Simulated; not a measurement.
# Li19 at 7 levels of theory: results, times and hardware

Li19 has 19 atoms, and is taken here with a charge of −1 and with spin multiplicity 1. A run at the RPA@PBE/def2-TZVPD level (323 basis functions) finished in 37 s, on 4 threads of an Arm Neoverse V1, building on an earlier run.

Neighbour distances: Li–Li 2.73 to 3.17 Å. Single points, run with an electronic-structure code. Settings: def2-TZVPD (323 functions); no search from other starts; started from an earlier run. Hardware for each run: 4 threads of an Arm Neoverse V1.

| Method | Energy (hartree) | Correlation energy (hartree) | HOMO–LUMO gap (eV) | Wall time | Notes |
| --- | --- | --- | --- | --- | --- |
| PBE | −142.61863 | – | 0.50 | 14 s | also forces |
| r²SCAN | −142.92521 | – | 0.59 | 22 s |  |
| CAM-B3LYP | −142.65708 | – | 2.27 | 27 s |  |
| PBE0 | −142.68096 | – | 1.20 | 23 s |  |
| ωB97M-V | −142.77577 | – | 3.03 | 83 s |  |
| MP2 | −142.52795 | −1.00432 | – | 23 s | no frozen orbitals |
| RPA@PBE | −143.42057 | −1.95322 | – | 37 s | no frozen orbitals |

No ratio to PBE is drawn for the higher levels, since the runs differ in settings.

The RPA@PBE run was launched with `dft run in.yaml --threads 4 --pin off --events-out ev --progress --plain --max-ram 4787MiB`.

Each time is the wall time of a single run on a host shared with other jobs, which makes it rough. The program was a development build of December 2026, and later builds may differ in speed. The results hold for the settings shown, and need not be converged.
